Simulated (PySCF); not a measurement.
# C6H5Cl3 at 3 levels of theory: results, times and hardware

C6H5Cl3 (SMILES C=C(C)C#CC(Cl)(Cl)Cl) has 14 atoms, and is taken here as neutral and with spin multiplicity 1. An NMR calculation at the PBE0/pcSseg-1 level (199 basis functions) needed 31 s in PySCF, on 1 thread of an Arm Neoverse V2. Every run below took under a minute.

Neighbour distances: C–Cl 1.79 Å, C–C 1.21 to 1.50 Å, C–H 1.08 to 1.09 Å. NMR calculations, run with PySCF 2.14.0 (with in-house routines). Settings: density fitting. Each one ran with 1 thread of an Arm Neoverse V2.
- B97-2 (6-31++G**, 204 functions; continuum solvent, chloroform): 32 s; mean C shielding 106.8 ppm, mean H shielding 28.22 ppm, HOMO–LUMO gap 5.41 eV
- CAM-B3LYP (pcSseg-1, 199 functions): 41 s; mean C shielding 85.6 ppm, mean H shielding 28.20 ppm, HOMO–LUMO gap 8.17 eV
- PBE0 (pcSseg-1, 199 functions; also field gradients): 31 s; mean C shielding 87.8 ppm, mean H shielding 28.08 ppm, HOMO–LUMO gap 5.81 eV

No ratio to B97-2/6-31++G** is drawn for CAM-B3LYP/pcSseg-1 or PBE0/pcSseg-1, since the runs differ in settings.

Each time is the wall time of a single run on a shared host, where other jobs can slow it. Results belong to these settings; their convergence is not shown here.
